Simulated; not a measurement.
Timings for BNH4TeO: LDA, CCSD(T) and more

BNH4TeO (SMILES NB(O)[TeH]) has 8 atoms, and is taken here as neutral and with spin multiplicity 1. A run at the CCSD(T)/def2-TZVPP level (199 basis functions) finished in 2.0 min, on 2 threads of an AMD EPYC 7R43 (Zen 3). Every run below took under five minutes.

Neighbour distances include: B–Te 2.19 Å, B–O 1.37 Å, B–N 1.40 Å, Te–H 1.66 Å. Single points, computed with an electronic-structure code. Settings: core potential. Hardware for each run: 2 threads of an AMD EPYC 7R43 (Zen 3).

Method     Basis                       Energy (hartree)  Correlation energy (hartree)  HOMO–LUMO gap (eV)  Dipole (D)  Wall time  Notes
LDA        def2-TZVPP (199 functions)  −423.76687        –                             4.11                –           1.3 s
revPBE-D4  def2-TZVPP (199 functions)  −425.44383        –                             4.16                –           2.0 s
B97M-V     def2-TZVPP (199 functions)  −425.40093        –                             4.52                –           7.5 s
r²SCAN-D4  def2-TZVPP (199 functions)  −425.45556        –                             4.65                3.69        4.8 s      also forces
HSE06-D4   def2-TZVPP (199 functions)  −425.25992        –                             5.23                –           3.1 s
PBE0-D4    def2-TZVPP (199 functions)  −425.27000        –                             6.00                –           2.8 s
ωB97X-V    def2-TZVPP (199 functions)  −425.36731        –                             10.17               –           7.5 s
B2PLYP     def2-TZVPP (199 functions)  −425.14041        –                             –                   –           6.0 s      7 frozen orbitals
MP2        def2-QZVPP (373 functions)  −424.73711        −1.22035                      –                   –           17 s       7 frozen orbitals
RPA@PBE    def2-TZVPP (199 functions)  −424.93088        −1.46799                      –                   –           7.0 s      7 frozen orbitals
CCSD(T)    def2-TZVPP (199 functions)  −424.55263        −1.04523                      –                   –           2.0 min    7 frozen orbitals

On like hardware and at like settings, B2PLYP/def2-TZVPP took about 4.6 times as long as LDA/def2-TZVPP, RPA@PBE/def2-TZVPP about 5.4 times and CCSD(T)/def2-TZVPP about 92 times. No ratio to LDA/def2-TZVPP is drawn for r²SCAN-D4/def2-TZVPP or MP2/def2-QZVPP, since the runs differ in settings.

The CCSD(T)/def2-TZVPP run was launched with:
    dft run in.yaml --threads 2 --pin off --events-out ev --progress --plain --max-ram 4352MiB

Each time is the wall time of a single run on a shared host, where other jobs can slow it. The program was a development build of December 2026, and later builds may differ in speed. Unless noted, its times include a search for a lower state from other starts. The results hold for the settings shown, and need not be converged.
